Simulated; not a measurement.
C4H10OSSi at 3 levels of theory: results, times and hardware

C4H10OSSi (SMILES C[SiH2]SCC(C)=O) has 17 atoms, and is taken here as neutral and with spin multiplicity 1. A run at the CCSD(T)/def2-SVP level (156 basis functions) needed 33 s, on 2 threads of an Intel Xeon Platinum 8559C (Emerald Rapids). Every run below took under a minute.

Neighbour distances include: Si–S 2.17 Å, C–S 1.84 Å, Si–C 1.87 Å, C–O 1.22 Å. Single points, run with an electronic-structure code. Each run used 2 threads of an Intel Xeon Platinum 8559C (Emerald Rapids).

Method   Basis                       Energy (hartree)  Correlation energy (hartree)  Wall time  Notes
MP2      def2-TZVPP (379 functions)  −919.98110        −1.21266                      14 s       15 frozen orbitals
CCSD(T)  def2-SVP (156 functions)    −919.34540        −1.08335                      33 s       15 frozen orbitals

No ratio is drawn from the two times, since the runs differ in settings.

Another geometry was used too. Neighbour distances include: Si–S 2.17 Å, C–S 1.83 Å, Si–C 1.89 Å, C–O 1.21 Å. Single point, run with an electronic-structure code. Settings: def2-SVP (156 functions); no search from other starts. r²SCAN-D4 took 2.2 s on 2 threads of an Intel Xeon Platinum 8559C (Emerald Rapids). Result: energy −920.80725 hartree.

The CCSD(T)/def2-SVP run was launched with:
    dft run input.yaml --threads 2 --pin off --max-ram 5220MiB --events-out events.jsonl --progress --plain --runs-dir runs

Each time is the wall time of a single run on a shared host, where other jobs can slow it. The program was a development build of December 2026, and later builds may differ in speed. Unless noted, its times include a search for a lower state from other starts. Results belong to these settings; their convergence is not shown here.
